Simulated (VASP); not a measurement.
# The cost of calculations on ZrGa2SiTe2

The system is a crystal of composition ZrGa2SiTe2. A run at the r²SCAN level (6 atoms, 8×8×4 k mesh) finished in 11 min in VASP, with 1 MPI rank on an Intel Xeon.

Cell: 6 atoms, space group P-4m2, edges of 3.814, 3.814 and 10.005 Å, angles of 90°, 24.26 Å³ per atom. Single points with forces and stress, computed with VASP 6.6.1. Settings: an 8×8×4 k mesh; no spin polarisation. Each one ran with 1 MPI rank on an Intel Xeon.
- PBE (plane waves to 500 eV with PAW (Ga_d, Si, Te, Zr_sv)): 2.8 min; no gap, pressure 0.0 GPa, largest force 0.003 eV/Å
- r²SCAN (plane waves to 550 eV with PAW (Ga_d, Si, Te, Zr_sv); also fields on a grid): 11 min; no gap, pressure −0.4 GPa, largest force 0.031 eV/Å

No ratio is drawn from the two times, since the runs differ in settings. The time of r²SCAN includes a first step with PBE, which took 3.4 min.

Each step of the r²SCAN run was launched with `mpirun -np 1 vasp_std > vasp.out`.

Each time is the wall time of a single run on a shared host, where other jobs can slow it. Results belong to these settings; their convergence is not shown here.
